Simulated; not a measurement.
# Timings for AmC: PBE and r²SCAN

The system is a crystal of composition AmC. A run at the r²SCAN level (2 atoms, 12×12×12 k mesh) needed 10 s, on 2 threads of an Intel Xeon Platinum 8488C (Sapphire Rapids). Every run below took under a minute.

Cell: 2 atoms, space group Fm-3m, edges of 3.566 Å, angles of 60°, 16.03 Å³ per atom. Single points with forces and stress, computed with an electronic-structure code. Settings: a 12×12×12 k mesh. Each one ran with 2 threads of an Intel Xeon Platinum 8488C (Sapphire Rapids).

| Method | Basis | Gap (eV) | Pressure (GPa) | Net moment (μB) | Wall time | Notes |
| --- | --- | --- | --- | --- | --- | --- |
| PBE | PAW, 420 eV | none | −18.9 | – | 0.98 s | no spin polarisation |
| r²SCAN | PAW, 500 eV | none | 2.6 | 5.16 | 10 s | spin-polarised; also populations and fields on a grid |

No cost ratio is given, since the runs differ in settings.

The r²SCAN run was launched with `dft run input.yaml --threads 2 --pin off --max-ram 3072MiB --backend cpu --events-out ev --progress --plain --runs-dir out`.

Each time is the wall time of a single run on a host shared with other jobs, which makes it rough. The program was a development build of December 2026, and later builds may differ in speed. With spin, its times can include a search for a lower state. Some runs may not have reached the lowest state. The results hold for the settings shown, and need not be converged.
